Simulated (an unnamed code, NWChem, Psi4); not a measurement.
# How long does CCSD(T) take for CrH4?

CrH4 has 5 atoms, and is taken here as neutral and with spin multiplicity 1. A run at the CCSD(T)/def2-TZVPP level (120 basis functions) finished in 27 s in the unnamed code, on 2 threads of an AMD EPYC 7R43 (Zen 3), building on an earlier run.

Neighbour distances: Cr–H 1.58 to 1.60 Å. Single points, run with the unnamed code. Settings: no search from other starts; started from an earlier run. Each one ran with 2 threads of an AMD EPYC 7R43 (Zen 3).

| Method | Basis | Energy (hartree) | Correlation energy (hartree) | HOMO–LUMO gap (eV) | Wall time | Notes |
| --- | --- | --- | --- | --- | --- | --- |
| BLYP-D4 | def2-TZVP (69 functions) | −1046.73261 | – | – | 1.5 s |  |
| PBE-D4 | def2-TZVP (69 functions) | −1046.44653 | – | – | 1.5 s |  |
| B97M-V | def2-TZVP (69 functions) | −1046.42468 | – | 0.86 | 5.5 s |  |
| r²SCAN-D4 | def2-TZVP (69 functions) | −1046.64156 | – | 0.36 | 2.6 s |  |
| HF | def2-TZVP (69 functions) | −1045.31332 | – | 12.85 | 1.0 s |  |
| B3LYP-D4 | def2-TZVP (69 functions) | −1046.70362 | – | 2.91 | 3.3 s |  |
| HSE06-D4 | def2-TZVP (69 functions) | −1046.42296 | – | 2.82 | 3.1 s |  |
| ωB97M-V | def2-TZVP (69 functions) | −1046.56869 | – | 8.90 | 10 s |  |
| B2PLYP | def2-TZVP (69 functions) | −1046.45221 | – | – | 2.6 s | 5 frozen orbitals |
| MP2 | def2-TZVP (69 functions) | −1045.83040 | −0.51707 | – | 2.8 s | 5 frozen orbitals |
| CCSD(T) | def2-TZVPP (120 functions) | −1045.98175 | −0.66324 | – | 27 s | 5 frozen orbitals |

No ratio to PBE-D4/def2-TZVP is drawn for the higher levels, because of different settings or a start from an earlier run. The T1 diagnostic reaches 0.056, so coupled cluster is less dependable here than usual.

Another geometry was used too. Neighbour distances: Cr–H 1.59 Å. Single points, computed with the unnamed code. Settings: def2-SVP (51 functions); unrestricted. Each run used 1 thread of an AMD EPYC 9B45 (Zen 5).

| Method | Energy (hartree) | Correlation energy (hartree) | Wall time | Notes |
| --- | --- | --- | --- | --- |
| PBE | −1046.32877 | – | 8.5 s |  |
| RPA@PBE | −1045.60383 | −0.46427 | 11 s | 9 frozen orbitals |

No cost ratio is given, because of searches for a lower state. ⟨S²⟩ of the unrestricted determinant reaches 1.00, against 0.00 for a pure spin state.

Another geometry was used too. Neighbour distances: Cr–H 1.55 Å. Single points, run with NWChem 7.3.0.

| Method | Basis | Energy (hartree) | Correlation energy (hartree) | HOMO–LUMO gap (eV) | Dipole (D) | Notes |
| --- | --- | --- | --- | --- | --- | --- |
| RPBE | cc-pVTZ-DK (124 functions) | −1055.50903 | – | – | 0.02 | ZORA; density fitting with ahlrichs coulomb fitting |
| B3LYP | pcseg-1 (51 functions) | −1046.56507 | – | 2.32 | 0.02 | also forces |
| MP2 | pcseg-1 (51 functions) | −1045.52856 | −0.39456 | – | – | 5 frozen orbitals; also forces |

No ratio to RPBE/cc-pVTZ-DK is drawn for B3LYP/pcseg-1 or MP2/pcseg-1, since the runs differ in hardware and settings.

The geometry is the same as just above. Single points, computed with Psi4 1.11.

| Method | Basis | Energy (hartree) | Correlation energy (hartree) | HOMO–LUMO gap (eV) | Dipole (D) | Notes |
| --- | --- | --- | --- | --- | --- | --- |
| B3LYP | aug-cc-pVDZ (95 functions) | −1046.70414 | – | 2.30 | 0.02 |  |
| MP2 | aug-cc-pVDZ (95 functions) | −1045.58263 | −0.27180 | – | – | 9 frozen orbitals; density fitting for correlation |
| CCSD(T) | def2-TZVP (69 functions) | −1045.86559 | −0.57227 | – | – | 5 frozen orbitals |

No ratio to B3LYP/aug-cc-pVDZ is drawn for MP2/aug-cc-pVDZ or CCSD(T)/def2-TZVP, since the runs differ in hardware or settings. The T1 diagnostic reaches 0.049, so coupled cluster is less dependable here than usual.

The CCSD(T)/def2-TZVPP run was launched with `dft run in.yaml --threads 2 --pin off --events-out ev --progress --plain --max-ram 4352MiB`.

Each time is the wall time of a single run on a host shared with other jobs, which makes it rough. The unnamed code was a development build of December 2026, and later builds may differ in speed. Unless noted, its times include a search for a lower state from other starts. Results belong to these settings; their convergence is not shown here.
